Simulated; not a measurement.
Timings for AlHSeO: PBE, CCSD(T) and more

AlHSeO has 4 atoms, and is taken here as neutral and with spin multiplicity 1. A run at the CCSD(T)/def2-TZVPP level (135 basis functions) took 14 s, on 2 threads of an Arm Neoverse V2. Every run below took under a minute.

Neighbour distances: Al–Se 2.45 Å, Se–O 1.94 Å, Al–O 1.97 Å, O–H 0.96 Å. Single points, run with an electronic-structure code. Settings: def2-TZVPP (135 functions). Hardware for each run: 2 threads of an Arm Neoverse V2.

Method     Energy (hartree)  Correlation energy (hartree)  HOMO–LUMO gap (eV)  Wall time  Notes
PBE-D4     −2719.29167       –                             –                   1.1 s
r²SCAN-D4  −2719.77753       –                             –                   2.3 s
B3LYP-D4   −2719.92036       –                             –                   1.5 s
PBE0-D4    −2719.38016       –                             4.07                1.4 s
ωB97M-V    −2719.69149       –                             –                   5.5 s
CCSD(T)    −2717.85702       −0.60797                      –                   14 s       15 frozen orbitals

At the same numerical settings on the same kind of machine, r²SCAN-D4 took about 2.2 times as long as PBE-D4, ωB97M-V about 5.2 times and CCSD(T) about 13 times.

The CCSD(T) run was launched with:
    dft run in.yaml --threads 2 --pin off --events-out ev --progress --plain --max-ram 4352MiB

Each time is the wall time of a single run on a shared host, where other jobs can slow it. The program was a development build of December 2026, and later builds may differ in speed. Unless noted, its times include a search for a lower state from other starts. The results hold for the settings shown, and need not be converged.
